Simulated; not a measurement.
# What PBE and MP2 cost for CPd19

CPd19 has 20 atoms, and is taken here as neutral and with spin multiplicity 1. A run at the MP2/def2-SVP level (603 basis functions) needed 45 s, on one NVIDIA H100 GPU and 4 threads of an AMD EPYC 7R13 (Zen 3), building on an earlier run. Every run below took under a minute.

Neighbour distances: Pd–Pd 2.54 to 3.40 Å, Pd–C 1.91 to 1.99 Å. Single points, run with an electronic-structure code. Settings: no search from other starts; core potential; started from an earlier run. Each one ran with one NVIDIA H100 GPU and 4 threads of an AMD EPYC 7R13 (Zen 3).

| Method | Basis | Energy (hartree) | Correlation energy (hartree) | HOMO–LUMO gap (eV) | Wall time | Notes |
| --- | --- | --- | --- | --- | --- | --- |
| PBE-D4 | def2-SVP (603 functions) | −2469.04848 | – | 0.01 | 11 s | density fitting |
| r²SCAN-D4 | def2-TZVP (791 functions) | −2470.12013 | – | 0.06 | 18 s | density fitting |
| PBE0-D4 | def2-SVP (603 functions) | −2468.13136 | – | 1.15 | 13 s | density fitting |
| MP2 | def2-SVP (603 functions) | −2459.10194 | −8.47079 | – | 45 s | 1 frozen orbital |

No ratio to PBE-D4/def2-SVP is drawn for r²SCAN-D4/def2-TZVP, PBE0-D4/def2-SVP or MP2/def2-SVP, because of different settings or a start from an earlier run.

The MP2/def2-SVP run was launched with `dft run in.yaml --threads 4 --pin off --events-out ev --progress --plain --max-ram 66560MiB --backend cuda --devices 0, --max-vram 37GiB`.

Times are wall-clock times, each measured once on a host shared with other jobs, which makes it rough. Other jobs may have used the GPU too. The times of the program are those of a development build of December 2026. The results hold for the settings shown, and need not be converged.
